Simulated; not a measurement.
# What PBE and PBE0 cost for YHO2

YHO2 has 4 atoms, and is taken here as neutral and with spin multiplicity 3, which need not be its ground state. A run at the PBE0-D4/def2-TZVP level (108 basis functions) took 3.3 s, on 4 threads of an AMD EPYC 7B13 (Zen 3). Every run below took under ten seconds.

Neighbour distances: Y–O 2.00 Å, O–O 1.50 Å, Y–H 2.01 Å. Single points, computed with an electronic-structure code. Settings: def2-TZVP (108 functions); unrestricted; no search from other starts; core potential. Each one ran with 4 threads of an AMD EPYC 7B13 (Zen 3).

| Method | Energy (hartree) | Wall time | Notes |
| --- | --- | --- | --- |
| PBE-D4 | −189.15473 | 1.1 s | started from an earlier run |
| r²SCAN-D4 | −189.23455 | 2.7 s | started from an earlier run |
| PBE0-D4 | −189.11132 | 3.3 s |  |

No ratio to PBE-D4 is drawn for r²SCAN-D4 or PBE0-D4, because of different settings or a start from an earlier run.

The PBE0-D4 run was launched with `dft run in.yaml --threads 4 --pin off --events-out ev --progress --plain --max-ram 3916MiB`.

Each time is the wall time of a single run on a shared host, where other jobs can slow it. The times of the program are those of a development build of December 2026. The results hold for the settings shown, and need not be converged.
